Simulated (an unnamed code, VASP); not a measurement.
# Timings for SrZn2S3: r²SCAN

The system is a crystal of composition SrZn2S3. A relaxation of cell and atoms at the r²SCAN+rVV10 level (6 atoms, 6×6×8 k mesh) needed 65 s in the unnamed code, on 2 threads of an Arm Neoverse V2.

Starting cell: 6 atoms, space group P6/mmm, edges of 6.341, 6.341 and 3.403 Å, angles of 90°, 90° and 120°, 19.75 Å³ per atom. Relaxation of cell and atoms, computed with the unnamed code. Settings: plane waves to 500 eV with PAW; a 6×6×8 k mesh; no spin polarisation. r²SCAN+rVV10 took 65 s on 2 threads of an Arm Neoverse V2. Result: relaxed volume 20.24 Å³/atom, no gap.

The cell is the same as at the start above. Single point with forces and stress, run with VASP 6.6.1. Settings: plane waves to 500 eV with PAW (S, Sr_sv, Zn); a 6×6×6 k mesh; no spin polarisation; PBEsol. Result: no gap, pressure 0.2 GPa.

The r²SCAN+rVV10 run was launched with `dft run input.yaml --threads 2 --pin off --max-ram 2211MiB --backend cpu --events-out ev --progress --plain --runs-dir out`.

Times are wall-clock times, each measured once on a host shared with other jobs, which makes it rough. The times of the unnamed code are those of a development build of December 2026. Results belong to these settings; their convergence is not shown here.
